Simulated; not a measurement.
C5H9NOSi: results and run times by method

C5H9NOSi (SMILES COC1=C[SiH2]C(N)=C1) has 17 atoms, and is taken here as neutral and with spin multiplicity 1. A run at the r²SCAN-D4/def2-SVP level (161 basis functions) took 5.4 s, on 2 threads of an Arm Neoverse V1. Every run below took under ten seconds.

Neighbour distances include: Si–C 1.85 to 1.91 Å, C–O 1.36 to 1.41 Å, C–N 1.37 Å, C–C 1.35 to 1.45 Å. Single points, run with an electronic-structure code. Each run used 2 threads of an Arm Neoverse V1.

Method     Basis                     Energy (hartree)  HOMO–LUMO gap (eV)  Wall time  Notes
r²SCAN-D4  def2-SVP (161 functions)  −614.82864        2.91                5.4 s      no search from other starts
HF         STO-3G (53 functions)     −605.39544        –                   0.46 s

No ratio is drawn from the two times, since the runs differ in settings.

The r²SCAN-D4/def2-SVP run was launched with:
    dft run input.yaml --threads 2 --pin off --max-ram 5220MiB --events-out events.jsonl --progress --plain --runs-dir runs

Times are wall-clock times, each measured once on a shared host, where other jobs can slow it. The program was a development build of December 2026, and later builds may differ in speed. Unless noted, its times include a search for a lower state from other starts. The results hold for the settings shown, and need not be converged.
